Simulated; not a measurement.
# C2H9BSi: results and run times by method

C2H9BSi (SMILES BC[SiH2]C) has 13 atoms, and is taken here as neutral and with spin multiplicity 1. A run at the CCSD(T)/def2-TZVPP level (261 basis functions) needed 88 s, on 4 threads of an Arm Neoverse V2. Every run below took under five minutes.

Neighbour distances include: Si–C 1.87 to 1.90 Å, B–C 1.53 Å, Si–H 1.49 Å, C–H 1.09 Å. Single points, run with an electronic-structure code. Each run used 4 threads of an Arm Neoverse V2.

| Method | Basis | Energy (hartree) | Correlation energy (hartree) | HOMO–LUMO gap (eV) | Dipole (D) | Wall time | Notes |
| --- | --- | --- | --- | --- | --- | --- | --- |
| LDA | def2-TZVPP (261 functions) | −393.75402 | – | 5.05 | – | 1.0 s |  |
| BLYP-D4 | def2-TZVPP (261 functions) | −395.95254 | – | 5.33 | – | 1.6 s |  |
| B97M-V | def2-TZVPP (261 functions) | −395.95367 | – | 5.96 | – | 7.0 s |  |
| r²SCAN-D4 | def2-TZVPP (261 functions) | −395.91528 | – | 5.95 | 1.81 | 3.7 s | also forces |
| HSE06-D4 | def2-TZVPP (261 functions) | −395.73972 | – | 6.76 | – | 2.4 s |  |
| LC-ωPBE | def2-TZVPP (261 functions) | −395.85452 | – | 12.53 | – | 2.0 s |  |
| PBE0-D4 | def2-TZVPP (261 functions) | −395.75466 | – | 7.54 | – | 2.2 s |  |
| PBE-QIDH | def2-TZVPP (261 functions) | −395.65002 | – | – | – | 4.0 s | 8 frozen orbitals |
| MP2 | def2-QZVPP (511 functions) | −395.28318 | −0.62599 | – | – | 24 s | 8 frozen orbitals |
| RPA@PBE | def2-TZVPP (261 functions) | −395.66980 | −1.07063 | – | – | 3.9 s | 8 frozen orbitals |
| CCSD(T) | def2-TZVPP (261 functions) | −395.31349 | −0.67062 | – | – | 88 s | 8 frozen orbitals |

At the same numerical settings on the same kind of machine, PBE-QIDH/def2-TZVPP took about 4.0 times as long as LDA/def2-TZVPP, RPA@PBE/def2-TZVPP about 3.9 times and CCSD(T)/def2-TZVPP about 88 times. No ratio to LDA/def2-TZVPP is drawn for r²SCAN-D4/def2-TZVPP or MP2/def2-QZVPP, since the runs differ in settings.

The CCSD(T)/def2-TZVPP run was launched with `dft run in.yaml --threads 4 --pin off --events-out ev --progress --plain --max-ram 10444MiB`.

Each time is the wall time of a single run on a shared host, where other jobs can slow it. The program was a development build of December 2026, and later builds may differ in speed. Unless noted, its times include a search for a lower state from other starts. Results belong to these settings; their convergence is not shown here.
